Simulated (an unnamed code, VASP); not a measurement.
Timings for SnF3: PBE, HSE06 and more

The system is a crystal of composition SnF3. A run at the HSE06 level (8 atoms, 4×4×4 k mesh) finished in 18 min in VASP, with 4 MPI ranks on an Intel Xeon 6975P-C (Granite Rapids).

Cell: 8 atoms, space group R-3, edges of 6.161 Å, angles of 57.6°, 19.53 Å³ per atom. Single points with forces and stress, computed with VASP 6.6.1. Settings: plane waves to 520 eV with PAW (F, Sn_d); no spin polarisation. Each one ran with 4 MPI ranks on an Intel Xeon 6975P-C (Granite Rapids).

Method  k mesh  Gap (eV)  Pressure (GPa)  Largest force (eV/Å)  Wall time  Notes
PBE     4×4×4   2.91      0.1             0.003                 21 s
r²SCAN  6×6×6   3.33      −2.7            0.395                 4.7 min
HSE06   4×4×4   4.10      −2.6            0.565                 18 min     PRECFOCK = Fast

No ratio to PBE is drawn for r²SCAN or HSE06, since the runs differ in settings. The gap is 1.19 eV wider with HSE06 than with PBE. The time of HSE06 includes a first step with PBE, which took 19 s.

Starting cell: 4 atoms, space group Pm-3m, edges of 4.342 Å, angles of 90°, 20.46 Å³ per atom. Relaxations of cell and atoms, run with the unnamed code. Settings: a 10×10×10 k mesh; no spin polarisation.

Method  Basis        Relaxed volume (Å³/atom)  Gap (eV)
PBE     PAW, 420 eV  20.21                     none
r²SCAN  PAW, 500 eV  19.41                     none

Each step of the HSE06 run was launched with:
    mpirun -np 4 vasp_std > vasp.out

Times are wall-clock times, each measured once on a shared host, where other jobs can slow it. Gaps are read on the k mesh, which can miss the band edges. Results belong to these settings; their convergence is not shown here.
